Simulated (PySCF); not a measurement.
# The cost of calculations on TiN3H6Cl

TiN3H6Cl has 11 atoms, and is taken here as neutral and with spin multiplicity 1. A run at the CCSD(T)/def2-TZVP level (211 basis functions) took 12 min in PySCF, on 2 threads of an Intel Xeon 6975P-C (Granite Rapids).

Neighbour distances: Ti–Cl 2.24 Å, Ti–N 1.87 Å, N–H 1.01 Å. Single points, run with PySCF 2.14.0. Settings: density fitting.

| Method | Basis | Energy (hartree) | Correlation energy (hartree) | HOMO–LUMO gap (eV) | Dipole (D) | Wall time | Hardware | Notes |
| --- | --- | --- | --- | --- | --- | --- | --- | --- |
| PBE-D4 | def2-TZVPP (283 functions) | −1477.21889 | – | 3.86 | 2.90 | 38 s | 2 threads, Intel Xeon Platinum 8259CL (Cascade Lake) |  |
| SVWN5 | def2-TZVPP (283 functions) | −1472.95352 | – | 3.83 | 2.93 | 30 s | 2 threads, Intel Xeon Platinum 8259CL (Cascade Lake) |  |
| r²SCAN-D4 | def2-TZVPP (283 functions) | −1477.66825 | – | 4.23 | 2.96 | 68 s | 2 threads, Intel Xeon Platinum 8259CL (Cascade Lake) |  |
| B3LYP-D4 | def2-TZVPP (283 functions) | −1477.86025 | – | 5.69 | 2.90 | 26 s | 2 threads, Intel Xeon Platinum 8259CL (Cascade Lake) |  |
| PBE0-D4 | def2-TZVPP (283 functions) | −1477.26208 | – | 6.21 | 2.92 | 24 s | 2 threads, Intel Xeon Platinum 8259CL (Cascade Lake) |  |
| ωB97M-V | def2-TZVPP (283 functions) | −1477.64484 | – | 10.79 | 2.91 | 2.3 min | 2 threads, Intel Xeon Platinum 8259CL (Cascade Lake) |  |
| B2PLYP | def2-TZVPP (283 functions) | −1477.38382 | – | – | – | 27 s | 2 threads, Intel Xeon Platinum 8259CL (Cascade Lake) | 13 frozen orbitals |
| MP2 | def2-TZVPP (283 functions) | −1476.27562 | −1.28322 | – | – | 7.5 s | 2 threads, Intel Xeon Platinum 8259CL (Cascade Lake) | 13 frozen orbitals |
| CCSD(T) | def2-SVP (121 functions) | −1475.54899 | −1.04622 | – | – | 3.3 min | 2 threads, Intel Xeon Platinum 8259CL (Cascade Lake) | 13 frozen orbitals |
| CCSD(T) | def2-TZVP (211 functions) | −1476.29482 | −1.31100 | – | – | 12 min | 2 threads, Intel Xeon 6975P-C (Granite Rapids) | 13 frozen orbitals |

With matching settings and hardware, ωB97M-V/def2-TZVPP took about 3.6 times as long as PBE-D4/def2-TZVPP, B2PLYP/def2-TZVPP about 0.71 times and MP2/def2-TZVPP about 0.20 times. A ratio under one can come from fewer iterations or a quieter host. No ratio to PBE-D4/def2-TZVPP is drawn for CCSD(T)/def2-SVP or CCSD(T)/def2-TZVP, since the runs differ in hardware or settings.

The CCSD(T)/def2-TZVP run was launched with `python input.py`.

Each time is the wall time of a single run on a host shared with other jobs, which makes it rough. The results hold for the settings shown, and need not be converged.
